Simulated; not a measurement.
# How long does r²SCAN take for AuTl2?

The system is a crystal of composition AuTl2. A run at the r²SCAN level (3 atoms, 14×14×14 k mesh) finished in 27 s, on 1 thread of an Intel Xeon 6975P-C (Granite Rapids). Every run below took under a minute.

Cell: 3 atoms, space group I4/mmm, edges of 6.924 Å, angles of 150.2°, 150.2° and 42.6°, 27.27 Å³ per atom. Single points with forces and stress, run with an electronic-structure code. Settings: a 14×14×14 k mesh; no spin polarisation. Each one ran with 1 thread of an Intel Xeon 6975P-C (Granite Rapids).

| Method | Basis | Gap (eV) | Pressure (GPa) | Largest force (eV/Å) | Wall time | Notes |
| --- | --- | --- | --- | --- | --- | --- |
| PBE | PAW, 420 eV | none | 0.0 | 0.001 | 46 s | also bands on a path, DOS, Bader charges, populations and fields on a grid |
| r²SCAN | PAW, 500 eV | none | −1.5 | 0.117 | 27 s |  |

No cost ratio is given, since the runs differ in settings.

The r²SCAN run was launched with `dft run input.yaml --threads 1 --pin off --max-ram 2560MiB --backend cpu --events-out ev --progress --plain --runs-dir out`.

Each time is the wall time of a single run on a host shared with other jobs, which makes it rough. The times of the program are those of a development build of December 2026. Results belong to these settings; their convergence is not shown here.
